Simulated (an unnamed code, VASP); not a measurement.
# What r²SCAN cost for Zn2AsP3

The system is a crystal of composition Zn2AsP3. A relaxation of cell and atoms at the r²SCAN+rVV10 level (6 atoms, 6×6×6 k mesh) took 40 min in VASP, with 4 MPI ranks on an Intel Xeon Platinum 8559C (Emerald Rapids).

Starting cell: 6 atoms, space group Cmmm, edges of 5.932, 5.932 and 3.942 Å, angles of 90°, 90° and 50.4°, 17.83 Å³ per atom. Relaxation of cell and atoms, run with VASP 6.6.1. Settings: plane waves to 600 eV with PAW (As, P, Zn); a 6×6×6 k mesh; no spin polarisation. r²SCAN+rVV10 took 40 min with 4 MPI ranks on an Intel Xeon Platinum 8559C (Emerald Rapids). Result: relaxed volume 18.03 Å³/atom, no gap.

The time of r²SCAN+rVV10 includes a first step with PBE, which took 35 s.

Starting cell: 6 atoms, space group C2/m, edges of 6.738, 6.738 and 4.112 Å, angles of 91.1°, 91.1° and 47°, 22.75 Å³ per atom. Relaxation of cell and atoms, computed with the unnamed code. Settings: plane waves to 420 eV with PAW; a 4×4×6 k mesh; no spin polarisation; PBEsol. Result: relaxed volume 17.83 Å³/atom, no gap.

Each step of the r²SCAN+rVV10 run was launched with `mpirun -np 4 vasp_std > vasp.out`.

Each time is the wall time of a single run on a host shared with other jobs, which makes it rough. The unnamed code was a development build of December 2026. The results hold for the settings shown, and need not be converged.
